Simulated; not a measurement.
# How long does CCSD(T) take for C3H6N2O?

C3H6N2O (SMILES NC=C(N)C=O) has 12 atoms, and is taken here as neutral and with spin multiplicity 1. A run at the CCSD(T)/def2-TZVPP level (270 basis functions) took 5.0 min, on 4 threads of an Arm Neoverse V1.

Neighbour distances include: C–O 1.21 Å, C–N 1.34 to 1.43 Å, C–C 1.36 to 1.45 Å, N–H 1.00 to 1.01 Å. Single points, computed with an electronic-structure code. Each one ran with 4 threads of an Arm Neoverse V1.

| Method | Basis | Energy (hartree) | Correlation energy (hartree) | HOMO–LUMO gap (eV) | Dipole (D) | Wall time | Notes |
| --- | --- | --- | --- | --- | --- | --- | --- |
| PBE-D4 | def2-TZVPP (270 functions) | −302.41660 | – | 3.27 | 4.53 | 2.9 s | also forces |
| r²SCAN-D4 | def2-TZVPP (270 functions) | −302.59890 | – | 3.71 | 4.59 | 5.5 s | also forces |
| B3LYP-D4 | def2-TZVPP (270 functions) | −302.78215 | – | 4.97 | 4.48 | 5.5 s | also forces |
| PBE0-D4 | def2-TZVPP (270 functions) | −302.42332 | – | 5.38 | – | 3.2 s |  |
| ωB97X-V | def2-TZVPP (270 functions) | −302.66381 | – | 9.72 | – | 8.5 s |  |
| B2PLYP | def2-TZVPP (270 functions) | −302.52406 | – | – | – | 7.5 s | 6 frozen orbitals |
| MP2 | def2-QZVPP (522 functions) | −302.17722 | −1.20657 | – | – | 29 s | 6 frozen orbitals |
| CCSD(T) | def2-TZVPP (270 functions) | −302.16008 | −1.20309 | – | – | 5.0 min | 6 frozen orbitals |

At the same numerical settings on the same kind of machine, r²SCAN-D4/def2-TZVPP took about 1.9 times as long as PBE-D4/def2-TZVPP, and B3LYP-D4/def2-TZVPP about 1.9 times. No ratio to PBE-D4/def2-TZVPP is drawn for the other higher levels, since the runs differ in settings.

The CCSD(T)/def2-TZVPP run was launched with `dft run in.yaml --threads 4 --pin off --events-out ev --progress --plain --max-ram 10444MiB`.

Times are wall-clock times, each measured once on a shared host, where other jobs can slow it. The program was a development build of December 2026, and later builds may differ in speed. Unless noted, its times include a search for a lower state from other starts. The results hold for the settings shown, and need not be converged.
